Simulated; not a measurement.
# CClFGe at 2 levels of theory: results, times and hardware

CClFGe (SMILES F[C]#[Ge][Cl]) has 4 atoms, and is taken here as neutral and with spin multiplicity 3, which need not be its ground state. A run at the CCSD(T)/def2-TZVPP level (152 basis functions) took 12 min, on 1 thread of an Intel Xeon at 2.5 GHz (Skylake/Cascade Lake).

Neighbour distances: Ge–Cl 2.19 Å, Ge–C 1.97 Å, C–F 1.29 Å. Single points, run with an electronic-structure code. Settings: unrestricted. Each run used 1 thread of an Intel Xeon at 2.5 GHz (Skylake/Cascade Lake).
- PBE0 (def2-TZVPD, 177 functions; also forces): 31 s; energy −2674.58516 hartree, dipole 1.91 D
- CCSD(T) (def2-TZVPP, 152 functions; 16 frozen orbitals): 12 min; energy −2673.00609 hartree, correlation energy −0.82350 hartree

No cost ratio is given, since the runs differ in settings.

The CCSD(T)/def2-TZVPP run was launched with `dft run input.yaml --threads 1 --pin off --max-ram 2610MiB --events-out events.jsonl --progress --plain --runs-dir runs`.

Times are wall-clock times, each measured once on a shared host, where other jobs can slow it. The program was a development build of December 2026, and later builds may differ in speed. Unless noted, its times include a search for a lower state from other starts. Results belong to these settings; their convergence is not shown here.
